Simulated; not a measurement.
What PBE and CCSD(T) cost for C2H8ClNOSi

C2H8ClNOSi (SMILES CC[Si](N)(O)Cl) has 14 atoms, and is taken here as neutral and with spin multiplicity 1. A run at the CCSD(T)/def2-TZVPP level (320 basis functions) needed 8.5 s, on one NVIDIA H100 GPU and 2 threads of an AMD EPYC 7R13 (Zen 3). Every run below took under ten seconds.

Neighbour distances include: Si–Cl 2.07 Å, Si–O 1.64 Å, Si–N 1.70 Å, Si–C 1.85 Å. Single points, computed with an electronic-structure code. Each run used one NVIDIA H100 GPU and 2 threads of an AMD EPYC 7R13 (Zen 3).

Method     Basis                       Energy (hartree)  Correlation energy (hartree)  HOMO–LUMO gap (eV)  Dipole (D)  Wall time  Notes
PBE-D4     def2-TZVPP (320 functions)  −960.38281        –                             5.98                2.29        3.2 s      also forces
r²SCAN-D4  def2-TZVPP (320 functions)  −960.80595        –                             6.98                2.35        4.0 s      also forces
B3LYP-D4   def2-TZVPP (320 functions)  −961.03395        –                             7.67                2.32        8.0 s      also forces
PBE0-D4    def2-TZVPP (320 functions)  −960.46895        –                             8.25                –           9.0 s
ωB97X-V    def2-TZVPP (320 functions)  −960.79671        –                             12.57               –           6.5 s
B2PLYP     def2-TZVPP (320 functions)  −960.55692        –                             –                   –           5.5 s      14 frozen orbitals
MP2        def2-QZVPP (608 functions)  −959.65461        −1.20249                      –                   –           7.5 s      14 frozen orbitals
CCSD(T)    def2-TZVPP (320 functions)  −959.63371        −1.21387                      –                   –           8.5 s      14 frozen orbitals

No ratio to PBE-D4/def2-TZVPP is drawn for the higher levels, because of different settings or a GPU on a shared host.

The CCSD(T)/def2-TZVPP run was launched with:
    dft run in.yaml --threads 2 --pin off --events-out ev --progress --plain --max-ram 32768MiB --backend cuda --devices 0, --max-vram 18GiB

Times are wall-clock times, each measured once on a host shared with other jobs, which makes it rough. Other jobs may have used the GPU too. The program was a development build of December 2026, and later builds may differ in speed. Unless noted, its times include a search for a lower state from other starts. The results hold for the settings shown, and need not be converged.
